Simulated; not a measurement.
# What PBEsol and r²SCAN cost for Pd5NiGe2

The system is a crystal of composition Pd5NiGe2. A relaxation of cell and atoms at the r²SCAN level (8 atoms, 8×8×8 k mesh) finished in 9.4 min, on 1 thread of an Intel Xeon 6975P-C (Granite Rapids). Every run below took under ten minutes.

Starting cell: 8 atoms, space group I4/mmm, edges of 5.424 Å, angles of 60°, 14.10 Å³ per atom. Relaxation of cell and atoms, run with an electronic-structure code. Further output: populations. Settings: plane waves to 500 eV with PAW; an 8×8×8 k mesh; spin-polarised. r²SCAN took 9.4 min on 1 thread of an Intel Xeon 6975P-C (Granite Rapids). Result: relaxed volume 14.22 Å³/atom, no gap, net moment 0.17 μB.

Starting cell: 8 atoms, space group I4/mmm, edges of 5.391 Å, angles of 60°, 13.85 Å³ per atom. Relaxation of cell and atoms, computed with an electronic-structure code. Further output: populations. Settings: plane waves to 420 eV with PAW; an 8×8×8 k mesh; spin-polarised. PBEsol took 9.3 min on 1 thread of an Arm Neoverse V1. Result: relaxed volume 13.95 Å³/atom, no gap.

The r²SCAN run was launched with `dft run input.yaml --threads 1 --pin off --max-ram 2560MiB --backend cpu --events-out ev --progress --plain --runs-dir out`.

Each time is the wall time of a single run on a shared host, where other jobs can slow it. The times of the program are those of a development build of December 2026. With spin, its times can include a search for a lower state. Some runs may not have reached the lowest state. Results belong to these settings; their convergence is not shown here.
